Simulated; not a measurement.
# How long does RPA@PBE take for BGe18H28?

BGe18H28 has 47 atoms, and is taken here as neutral and with spin multiplicity 2. A run at the RPA@PBE/def2-SVP level (730 basis functions) finished in 27 s, on one NVIDIA H100 GPU and 11 threads of an AMD EPYC 7R13 (Zen 3), building on an earlier run. Every run below took under a minute.

Neighbour distances: Ge–Ge 2.44 to 2.49 Å, B–Ge 2.07 to 2.13 Å, Ge–H 1.55 to 1.56 Å. Single points, run with an electronic-structure code. Settings: unrestricted; no search from other starts; started from an earlier run. Each run used one NVIDIA H100 GPU and 11 threads of an AMD EPYC 7R13 (Zen 3).

| Method | Basis | Energy (hartree) | Correlation energy (hartree) | Dipole (D) | Wall time | Notes |
| --- | --- | --- | --- | --- | --- | --- |
| PBE-D4 | def2-SVP (730 functions) | −37417.69027 | – | – | 11 s | density fitting |
| r²SCAN-D4 | def2-TZVP (1063 functions) | −37427.95778 | – | 0.36 | 15 s | density fitting; also forces |
| PBE0-D4 | def2-SVP (730 functions) | −37418.71413 | – | – | 17 s | density fitting |
| MP2 | def2-SVP (730 functions) | −37397.33412 | −4.29532 | – | 24 s | 163 frozen orbitals |
| RPA@PBE | def2-SVP (730 functions) | −37399.06487 | −6.42470 | – | 27 s | 163 frozen orbitals |

No ratio to PBE-D4/def2-SVP is drawn for the higher levels, because of different settings or a start from an earlier run.

The RPA@PBE/def2-SVP run was launched with `dft run in.yaml --threads 11 --pin off --events-out ev --progress --plain --max-ram 174080MiB --backend cuda --devices 0, --max-vram 75GiB`.

Times are wall-clock times, each measured once on a host shared with other jobs, which makes it rough. The times of the program are those of a development build of December 2026. Results belong to these settings; their convergence is not shown here.
